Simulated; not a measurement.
# The cost of calculations on C3H10GaN

C3H10GaN (SMILES C[NH][Ga]([CH3])[CH3]) has 15 atoms, and is taken here as neutral and with spin multiplicity 3, which need not be its ground state. A run at the r²SCANh-D3(BJ)-ATM/def2-TZVP level (232 basis functions) finished in 38 s, on 2 threads of an AMD EPYC 7R13 (Zen 3). Every run below took under a minute.

Neighbour distances include: Ga–N 1.85 Å, Ga–C 1.92 to 1.95 Å, C–N 1.47 Å, N–H 0.99 Å. The geometry need not be a minimum. Single point with forces, run with an electronic-structure code. Settings: aug-cc-pVTZ (473 functions); restricted open-shell. B97M-V took 29 s on one NVIDIA H100 GPU and 2 threads of an AMD EPYC 7R13 (Zen 3). Result: energy −2099.51082 hartree, dipole 1.49 D.

Another geometry was used too. Neighbour distances include: Ga–N 1.82 Å, Ga–C 1.94 to 2.03 Å, C–N 1.46 Å, N–H 1.00 Å. The geometry need not be a minimum. Single point with forces, run with an electronic-structure code. Settings: def2-TZVP (232 functions); unrestricted. r²SCANh-D3(BJ)-ATM took 38 s on 2 threads of an AMD EPYC 7R13 (Zen 3). Result: energy −2099.71357 hartree, dipole 6.22 D.

The r²SCANh-D3(BJ)-ATM/def2-TZVP run was launched with `dft run in.yaml --threads 2 --pin off --events-out ev --progress --plain --max-ram 32768MiB --backend cpu`.

Times are wall-clock times, each measured once on a shared host, where other jobs can slow it. Other jobs may have used the GPU too. The program was a development build of December 2026, and later builds may differ in speed. Unless noted, its times include a search for a lower state from other starts. The results hold for the settings shown, and need not be converged.
